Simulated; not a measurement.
What ωB97X and B3LYP5 cost for C3H5ClFIn

C3H5ClFIn (SMILES C=C[CH2][In]([F])[Cl]) has 11 atoms, and is taken here as neutral and with spin multiplicity 3, which need not be its ground state. A run at the B3LYP5/def2-TZVPD level (298 basis functions) finished in 15 s, on one NVIDIA H100 GPU and 2 threads of an AMD EPYC 7R13 (Zen 3). Every run below took under a minute.

Neighbour distances include: In–Cl 2.32 Å, In–F 1.95 Å, In–C 2.14 Å, C–C 1.33 to 1.49 Å. Single points with forces, run with an electronic-structure code. Each one ran with one NVIDIA H100 GPU and 2 threads of an AMD EPYC 7R13 (Zen 3).

Method  Basis                         Energy (hartree)  Dipole (D)  Wall time  Notes
B3LYP5  def2-TZVPD (298 functions)    −867.32997        4.87        15 s       unrestricted; core potential
ωB97X   x2c-TZVPPall (296 functions)  −6560.09962       6.73        22 s       restricted open-shell; no search from other starts

No cost ratio is given, since the runs differ in settings.

The B3LYP5/def2-TZVPD run was launched with:
    dft run in.yaml --threads 2 --pin off --events-out ev --progress --plain --max-ram 32768MiB --backend cuda --devices 0, --max-vram 18GiB

Each time is the wall time of a single run on a shared host, where other jobs can slow it. Other jobs may have used the GPU too. The times of the program are those of a development build of December 2026. Unless noted, its times include a search for a lower state from other starts. Results belong to these settings; their convergence is not shown here.
